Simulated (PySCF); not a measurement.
# How long does PBE0 take for BSi2H6Cl2?

BSi2H6Cl2 (SMILES [SiH3][SiH2][BH-](Cl)Cl) has 11 atoms, and is taken here with a charge of −1 and with spin multiplicity 1. An NMR calculation at the PBE0/pcSseg-1 level (143 basis functions) took 11 s in PySCF, on 1 thread of an Arm Neoverse V1. Every run below took under a minute.

Neighbour distances include: Si–Si 2.35 Å, B–Cl 1.90 Å, B–Si 2.03 Å, Si–H 1.50 to 1.51 Å. NMR calculation, computed with PySCF 2.14.0 (with in-house routines). Settings: pcSseg-1 (143 functions); density fitting. PBE0 took 11 s on 1 thread of an Arm Neoverse V1. Result: mean H shielding 27.98 ppm, HOMO–LUMO gap 6.90 eV.

The geometry is the same as above. Single point, run with PySCF 2.14.0 (with in-house routines). Settings: ma-def2-SVP (136 functions); density fitting. ωB97X-D3(BJ) took 5.3 s on 1 thread of an Arm Neoverse V1. Result: energy −1527.62225 hartree, HOMO–LUMO gap 9.06 eV.

Times are wall-clock times, each measured once on a host shared with other jobs, which makes it rough. The results hold for the settings shown, and need not be converged.
